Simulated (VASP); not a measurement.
# CaFeF3: results and run times by method

The system is a crystal of composition CaFeF3. A run at the r²SCAN+U level (5 atoms, 8×8×8 k mesh) needed 9.0 min in VASP, with 1 MPI rank on an Intel Xeon Platinum 8559C (Emerald Rapids). Every run below took under ten minutes.

Cell: 5 atoms, space group Pm-3m, edges of 4.215 Å, angles of 90°, 14.97 Å³ per atom. Single points with populations, run with VASP 6.6.1. Settings: an 8×8×8 k mesh; spin-polarised.

| Method | Basis | Gap (eV) | Pressure (GPa) | Net moment (μB) | Wall time | Hardware | Notes |
| --- | --- | --- | --- | --- | --- | --- | --- |
| PBE+U | PAW (Ca_sv, F, Fe), 600 eV | none | −1.0 | 3.53 | 3.5 min | 1 MPI rank, Intel Xeon Platinum 8375C (Ice Lake) | U = 5.3 eV on Fe |
| r²SCAN+U | PAW (Ca_sv, F, Fe), 660 eV | none | −4.1 | 3.55 | 9.0 min | 1 MPI rank, Intel Xeon Platinum 8559C (Emerald Rapids) | U = 5.3 eV on Fe; also fields on a grid |

No ratio is drawn from the two times, since the runs differ in hardware and settings. The time of r²SCAN+U includes a first step with PBE, which took 2.4 min.

Each step of the r²SCAN+U run was launched with `mpirun -np 1 vasp_std > vasp.out`.

Each time is the wall time of a single run on a host shared with other jobs, which makes it rough. Results belong to these settings; their convergence is not shown here.
